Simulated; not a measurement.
CH3CaGa at 2 levels of theory: results, times and hardware

CH3CaGa has 6 atoms, and is taken here as neutral and with spin multiplicity 1. A run at the r²SCAN-D4/def2-SVP level (85 basis functions) needed 1.9 s, on 2 threads of an Arm Neoverse V1. Every run below took under ten seconds.

Neighbour distances: Ca–Ga 2.97 Å, Ga–C 1.90 Å, Ca–C 2.26 Å, C–H 1.12 Å. No bond of normal length joins CHCaGa, H and H, which come within 0.82 Å. Single points, run with an electronic-structure code. Hardware for each run: 2 threads of an Arm Neoverse V1.

Method     Basis                    Energy (hartree)  Wall time  Notes
r²SCAN-D4  def2-SVP (85 functions)  −2641.78947       1.9 s      no search from other starts
HF         STO-3G (39 functions)    −2609.72577       0.76 s

No cost ratio is given, since the runs differ in settings.

The r²SCAN-D4/def2-SVP run was launched with:
    dft run input.yaml --threads 2 --pin off --max-ram 4350MiB --events-out events.jsonl --progress --plain --runs-dir runs

Times are wall-clock times, each measured once on a host shared with other jobs, which makes it rough. The times of the program are those of a development build of December 2026. Unless noted, its times include a search for a lower state from other starts. Results belong to these settings; their convergence is not shown here.
